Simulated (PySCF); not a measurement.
# What BP86 and PBE0 cost for C6H9NS

C6H9NS (SMILES CC(S)C1CC1C#N) has 17 atoms, and is taken here as neutral and with spin multiplicity 1. A TDDFT calculation at the PBE0/def2-SVPD level (239 basis functions) took 1.7 min in PySCF, on 1 thread of an Arm Neoverse N1. Every run below took under five minutes.

Neighbour distances include: C–S 1.84 Å, C–N 1.14 Å, C–C 1.42 to 1.52 Å, S–H 1.33 Å. TDDFT calculations with polarisability, run with PySCF 2.14.0 (with in-house routines). Settings: density fitting. Each one ran with 1 thread of an Arm Neoverse N1.

| Method | Basis | Lowest singlet excitation (eV) | HOMO–LUMO gap (eV) | Wall time | Notes |
| --- | --- | --- | --- | --- | --- |
| BP86 | pcseg-1 (161 functions) | 5.29 | 5.14 | 54 s | 6 singlets and 2 triplets |
| PBE0 | def2-SVPD (239 functions) | 5.54 | 7.18 | 1.7 min | 6 singlets and 2 triplets; also fields on a grid |

No cost ratio is given, since the runs differ in settings.

Each time is the wall time of a single run on a host shared with other jobs, which makes it rough. The results hold for the settings shown, and need not be converged.
